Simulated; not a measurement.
# The cost of calculations on Se4S2

Se4S2 has 6 atoms, and is taken here with a charge of −1 and with spin multiplicity 2. A run at the RPA@PBE/def2-SVPD level (218 basis functions) took 25 s, on 4 threads of an Arm Neoverse V2, building on an earlier run. Every run below took under a minute.

Neighbour distances: Se–Se 2.29 to 2.38 Å, Se–S 2.14 to 2.30 Å. Single points, run with an electronic-structure code. Settings: unrestricted; no search from other starts; started from an earlier run. Hardware for each run: 4 threads of an Arm Neoverse V2.

| Method | Basis | Energy (hartree) | Correlation energy (hartree) | Wall time | Notes |
| --- | --- | --- | --- | --- | --- |
| PBE-D4 | def2-SVP (164 functions) | −10399.57719 | – | 4.1 s | also forces |
| r²SCAN-D4 | def2-SVP (164 functions) | −10401.26177 | – | 14 s |  |
| PBE0-D4 | def2-SVP (164 functions) | −10399.91009 | – | 5.5 s |  |
| PBE-QIDH | def2-SVP (164 functions) | −10398.33115 | – | 17 s | 46 frozen orbitals |
| MP2 | def2-SVPD (218 functions) | −10394.32638 | −1.22537 | 28 s | 46 frozen orbitals |
| RPA@PBE | def2-SVPD (218 functions) | −10394.84301 | −1.86495 | 25 s | 46 frozen orbitals |

No ratio to PBE-D4/def2-SVP is drawn for the higher levels, since the runs differ in settings.

The RPA@PBE/def2-SVPD run was launched with `dft run in.yaml --threads 4 --pin off --events-out ev --progress --plain --max-ram 4787MiB`.

Each time is the wall time of a single run on a host shared with other jobs, which makes it rough. The program was a development build of December 2026, and later builds may differ in speed. Results belong to these settings; their convergence is not shown here.
